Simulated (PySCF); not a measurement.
C4H8NO at 2 levels of theory: results, times and hardware

C4H8NO (SMILES CC(=N)C(C)[O-]) has 14 atoms, and is taken here with a charge of −1 and with spin multiplicity 1. A run at the ωB97X-D3(BJ)/ma-def2-SVP level (148 basis functions) finished in 15 s in PySCF, on 1 thread of an Arm Neoverse N1. Every run below took under a minute.

Neighbour distances include: C–O 1.32 Å, C–N 1.28 Å, C–C 1.52 to 1.57 Å, N–H 1.05 Å. Single points, computed with PySCF 2.14.0 (with in-house routines). Settings: ma-def2-SVP (148 functions); density fitting. Each one ran with 1 thread of an Arm Neoverse N1.

Method        Energy (hartree)  HOMO–LUMO gap (eV)  Wall time  Notes
HF            −285.19650        8.85                2.8 s
ωB97X-D3(BJ)  −287.22726        9.59                15 s       continuum solvent, dichloromethane

No cost ratio is given, since the runs differ in settings.

Each time is the wall time of a single run on a host shared with other jobs, which makes it rough. The results hold for the settings shown, and need not be converged.
